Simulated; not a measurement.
# Timings for C7H5CoO2: PBE, PBE0 and more

C7H5CoO2 has 15 atoms, and is taken here with a charge of +1 and with spin multiplicity 2. A run at the PBE0-D4/def2-TZVP level (354 basis functions) needed 55 s, on 4 threads of an Arm Neoverse V2.

Neighbour distances: Co–C 1.73 to 2.12 Å, C–O 1.16 Å, C–C 1.42 to 1.46 Å, C–H 1.10 Å. Single points, computed with an electronic-structure code. Settings: def2-TZVP (354 functions); unrestricted; no search from other starts. Each run used 4 threads of an Arm Neoverse V2.

| Method | Energy (hartree) | Wall time | Notes |
| --- | --- | --- | --- |
| PBE-D4 | −1802.25495 | 15 s | started from an earlier run |
| r²SCAN-D4 | −1802.71298 | 73 s | started from an earlier run |
| PBE0-D4 | −1802.20445 | 55 s |  |

No ratio to PBE-D4 is drawn for r²SCAN-D4 or PBE0-D4, because of different settings or a start from an earlier run.

The PBE0-D4 run was launched with `dft run in.yaml --threads 4 --pin off --events-out ev --progress --plain --max-ram 4787MiB`.

Each time is the wall time of a single run on a shared host, where other jobs can slow it. The program was a development build of December 2026, and later builds may differ in speed. Results belong to these settings; their convergence is not shown here.
